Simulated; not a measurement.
# Timings for CH7NOSSi: PBEsol and PBE0-DH

CH7NOSSi (SMILES C[Si](N)(O)S) has 12 atoms, and is taken here as neutral and with spin multiplicity 3, which need not be its ground state. A run at the PBE0-DH/aug-cc-pVTZ level (399 basis functions) needed 86 s, on 4 threads of an Arm Neoverse V2. Every run below took under five minutes.

Neighbour distances include: Si–S 2.14 Å, Si–O 1.64 Å, Si–N 1.71 Å, Si–C 1.86 Å. Single point with forces, computed with an electronic-structure code. Settings: aug-cc-pVTZ (399 functions); unrestricted; density fitting. PBE0-DH (13 frozen orbitals) took 86 s on 4 threads of an Arm Neoverse V2. Result: energy −859.52608 hartree.

Another geometry was used too. Neighbour distances include: Si–S 2.21 Å, Si–O 1.64 Å, Si–N 1.73 Å, Si–C 1.84 Å. The geometry need not be a minimum. Single point, computed with an electronic-structure code. Settings: aug-cc-pVTZ (399 functions); unrestricted; density fitting. PBEsol-D3(BJ)-ATM took 27 s on 4 threads of an Arm Neoverse V2. Result: energy −857.69257 hartree.

The PBE0-DH run was launched with `dft run in.yaml --threads 4 --pin off --events-out ev --progress --plain --max-ram 10444MiB`.

Each time is the wall time of a single run on a host shared with other jobs, which makes it rough. The program was a development build of December 2026, and later builds may differ in speed. Unless noted, its times include a search for a lower state from other starts. Results belong to these settings; their convergence is not shown here.
